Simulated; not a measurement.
# Ge2Si7NH13: results and run times by method

Ge2Si7NH13 has 23 atoms, and is taken here as neutral and with spin multiplicity 1. A run at the CCSD(T)/def2-TZVPP level finished in 4.3 min, on one NVIDIA H100 GPU and 4 threads of an AMD EPYC 7R13 (Zen 3).

Neighbour distances include: Ge–Ge 2.82 Å, Ge–Si 2.37 to 2.42 Å, Ge–N 1.84 to 1.92 Å, Si–Si 2.34 to 2.35 Å. Single points, run with an electronic-structure code. Settings: def2-TZVPP. Hardware for each run: one NVIDIA H100 GPU and 4 threads of an AMD EPYC 7R13 (Zen 3).

| Method | Energy (hartree) | Dipole (D) | Wall time | Notes |
| --- | --- | --- | --- | --- |
| LDA | −6228.27385 | 1.17 | 7.0 s | also forces |
| PBE-D4 | −6241.48486 | 1.21 | 7.5 s | also forces |
| B97M-V | −6241.88385 | 1.46 | 10 s | also forces |
| r²SCAN-D4 | −6242.96651 | 1.27 | 7.5 s | also forces |
| B3LYP-D4 | −6243.46708 | 1.34 | 8.2 s | also forces |
| PBE0-D4 | −6241.78543 | 1.36 | 9.4 s | also forces |
| ωB97M-V | −6242.74501 | 1.58 | 15 s | also forces |
| B2PLYP | −6241.53021 | – | 25 s |  |
| MP2 | −6236.96014 | – | 6.8 s |  |
| CCSD(T) | −6237.14128 | – | 4.3 min |  |

No ratio to PBE-D4 is drawn for the higher levels, because of different settings or a GPU on a shared host.

Times are wall-clock times, each measured once on a shared host, where other jobs can slow it. Other jobs may have used the GPU too. The program was a development build of December 2026, and later builds may differ in speed. Unless noted, its times include a search for a lower state from other starts. The results hold for the settings shown, and need not be converged.
